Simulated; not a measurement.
# Timings for CdSi47C48H: PBE, HSE06 and more

The system is a supercell of composition CdSi47C48H with a charge of +1 per cell. A run at the HSE06 level (97 atoms, 1×1×1 shifted k mesh) needed 8.9 min, on 8 threads of an Arm Neoverse V2, building on an earlier run. Every run below took under ten minutes.

Cell: 97 atoms, edges of 10.718, 10.718 and 10.129 Å, angles of 90°, 90° and 120°, 10.39 Å³ per atom. Single points with forces, run with an electronic-structure code. Settings: spin-polarised; total moment held. Each one ran with 8 threads of an Arm Neoverse V2.

| Method | Basis | k mesh | Gap (eV) | Largest force (eV/Å) | Net moment (μB) | Wall time | Notes |
| --- | --- | --- | --- | --- | --- | --- | --- |
| PBE | PAW (an earlier set), 420 eV | 2×2×2 shifted | 0.26 | 0.060 | 2.00 | 2.0 min | started from an earlier run; also populations, field gradients and analysis of states |
| r²SCAN | PAW (an earlier set), 500 eV | 1×1×1 shifted | 0.56 | 0.435 | 2.00 | 50 s |  |
| HSE06 | PAW (an earlier set), 420 eV | 1×1×1 shifted | – | 0.287 | – | 8.9 min | started from an earlier run; also populations, field gradients and analysis of states |

No ratio to PBE is drawn for r²SCAN or HSE06, since the runs differ in settings. At one k point in this cell, the results of HSE06 may be off.

The HSE06 run was launched with `dft run input.yaml --threads 8 --pin off --max-ram 19783MiB --backend cpu --events-out ev --progress --plain --runs-dir out`.

Times are wall-clock times, each measured once on a shared host, where other jobs can slow it. The times of the program are those of a development build of December 2026. With spin, its times can include a search for a lower state. Gaps lie between the cell's highest filled and lowest empty level on the k mesh. The results hold for the settings shown, and need not be converged.
